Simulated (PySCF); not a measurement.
# C8H8O at 3 levels of theory: results, times and hardware

C8H8O (SMILES C=Cc1ccccc1O) has 17 atoms, and is taken here as neutral and with spin multiplicity 1. An NMR calculation at the PBE0/6-31++G** level (210 basis functions) took 49 s in PySCF, on 1 thread of an Arm Neoverse N1. Every run below took under a minute.

Neighbour distances: C–O 1.36 Å, C–C 1.33 to 1.46 Å, O–H 0.96 Å, C–H 1.08 Å. NMR calculations, run with PySCF 2.14.0 (with in-house routines). Settings: density fitting.
- BHandHLYP (def2-SVP, 166 functions; also field gradients): 40 s on 1 thread of an Intel Xeon Platinum 8259CL (Cascade Lake); mean C shielding 70.4 ppm, mean H shielding 25.66 ppm, HOMO–LUMO gap 7.13 eV
- LC-ωPBE (3-21G, 97 functions; also field gradients): 28 s on 1 thread of an Arm Neoverse N1; mean C shielding 96.0 ppm, mean H shielding 26.75 ppm, HOMO–LUMO gap 9.94 eV
- PBE0 (6-31++G**, 210 functions): 49 s on 1 thread of an Arm Neoverse N1; mean C shielding 76.0 ppm, mean H shielding 25.19 ppm, HOMO–LUMO gap 5.21 eV

No ratio to BHandHLYP/def2-SVP is drawn for LC-ωPBE/3-21G or PBE0/6-31++G**, since the runs differ in hardware and settings.

Times are wall-clock times, each measured once on a host shared with other jobs, which makes it rough. Results belong to these settings; their convergence is not shown here.
